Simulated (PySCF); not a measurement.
# Timings for C6H9LaO6: revPBE, B3LYP and more

C6H9LaO6 has 22 atoms, and is taken here as neutral and with spin multiplicity 1. A run at the B3LYP level (245 basis functions) took 32 s in PySCF, on 4 threads of an Arm Neoverse V1, building on an earlier run. Every run below took under a minute.

Neighbour distances include: La–O 2.46 to 2.47 Å, La–C 2.84 Å, C–O 1.27 Å, C–C 1.50 Å. Single points with forces, computed with PySCF 2.14.0. Settings: La def2-SVP with ECP46, O def2-SVP, C def2-SVP, H def2-SVP (245 functions); density fitting; started from an earlier run. Each one ran with 4 threads of an Arm Neoverse V1.

| Method | Energy (hartree) | HOMO–LUMO gap (eV) | Dipole (D) | Wall time |
| --- | --- | --- | --- | --- |
| revPBE | −716.65279 | 5.10 | 0.27 | 26 s |
| B3LYP | −716.82514 | 7.06 | 0.26 | 32 s |
| CAM-B3LYP | −716.51051 | 10.02 | 0.26 | 41 s |
| TPSSh | −716.83833 | 6.39 | 0.25 | 48 s |

No ratio to revPBE is drawn for B3LYP, CAM-B3LYP or TPSSh, because of a start from an earlier run.

The B3LYP run was launched with `OMP_NUM_THREADS=4 python run.py`.

Each time is the wall time of a single run on a shared host, where other jobs can slow it. Results belong to these settings; their convergence is not shown here.
